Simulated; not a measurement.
# The cost of calculations on MgNH

MgNH has 3 atoms, and is taken here with a charge of +1 and with spin multiplicity 2. A run at the CCSD(T)/def2-QZVPP level (150 basis functions) finished in 33 s, on 4 threads of an AMD EPYC 7R43 (Zen 3).

Neighbour distances: Mg–N 1.88 Å, N–H 1.01 Å. Single points, computed with an electronic-structure code.

| Method | Basis | Energy (hartree) | Correlation energy (hartree) | Wall time | Hardware | Notes |
| --- | --- | --- | --- | --- | --- | --- |
| PBE | 6-31G (24 functions) | −254.83746 | – | 3.0 s | 1 thread, AMD EPYC 7B13 (Zen 3) | unrestricted |
| revPBE | 6-31G (24 functions) | −254.97288 | – | 3.0 s | 1 thread, AMD EPYC 7B13 (Zen 3) | unrestricted |
| r²SCAN | 6-31G (24 functions) | −254.97572 | – | 6.0 s | 1 thread, AMD EPYC 7B13 (Zen 3) | unrestricted |
| HF | 6-31G (24 functions) | −254.31445 | – | 0.36 s | 1 thread, AMD EPYC 7B13 (Zen 3) | unrestricted |
| B3LYP | 6-31G (24 functions) | −255.04768 | – | 3.6 s | 1 thread, AMD EPYC 7B13 (Zen 3) | unrestricted |
| PBE0 | 6-31G (24 functions) | −254.85724 | – | 2.0 s | 1 thread, AMD EPYC 7B13 (Zen 3) | unrestricted |
| ωB97M-V | 6-31G (24 functions) | −254.99828 | – | 3.6 s | 1 thread, AMD EPYC 7B13 (Zen 3) | unrestricted |
| B2PLYP | 6-31G (24 functions) | −254.84175 | – | 3.6 s | 1 thread, AMD EPYC 7B13 (Zen 3) | 6 frozen orbitals; unrestricted |
| MP2 | 6-31G (24 functions) | −254.38072 | −0.09529 | 0.45 s | 1 thread, AMD EPYC 7B13 (Zen 3) | 6 frozen orbitals; restricted open-shell |
| RPA@PBE | 6-31G (24 functions) | −254.46124 | −0.18902 | 3.9 s | 1 thread, AMD EPYC 7B13 (Zen 3) | 6 frozen orbitals; unrestricted |
| BCCD | 6-31G (24 functions) | −254.39566 | −0.10789 | 2.0 s | 1 thread, AMD EPYC 7B13 (Zen 3) | 2 frozen orbitals; unrestricted |
| CCSD(T) | 6-31G (24 functions) | −254.39624 | −0.10848 | 1.7 s | 1 thread, AMD EPYC 7B13 (Zen 3) | 6 frozen orbitals; unrestricted |
| CCSD(T) | def2-QZVPP (150 functions) | −254.58208 | −0.22517 | 33 s | 4 threads, AMD EPYC 7R43 (Zen 3) | 6 frozen orbitals; unrestricted |
| CCSDT(Q) | 6-31G (24 functions) | −254.39714 | −0.10936 | 4.0 s | 1 thread, AMD EPYC 7B13 (Zen 3) | 6 frozen orbitals; unrestricted |
| CCSDTQ | 6-31G (24 functions) | −254.39704 | −0.10926 | 20 s | 1 thread, AMD EPYC 7B13 (Zen 3) | 6 frozen orbitals; unrestricted |
| full CI | 6-31G (24 functions) | −254.39701 | – | 6.5 s | 1 thread, AMD EPYC 7B13 (Zen 3) | 6 frozen orbitals; restricted open-shell |

No ratio to PBE/6-31G is drawn for the higher levels, because of different hardware or settings or searches for a lower state. Some correlated runs don't start from the lowest Hartree–Fock determinant. ⟨S²⟩ of the unrestricted determinant reaches 1.76, against 0.75 for a pure spin state. CCSDTQ/6-31G lies 0.80 millihartree below CCSD(T)/6-31G.

The CCSD(T)/def2-QZVPP run was launched with `dft run in.yaml --threads 4 --pin off --events-out ev --progress --plain --max-ram 9574MiB`.

Each time is the wall time of a single run on a host shared with other jobs, which makes it rough. The times of the program are those of a development build of December 2026. Unless noted, its times include a search for a lower state from other starts. Results belong to these settings; their convergence is not shown here.
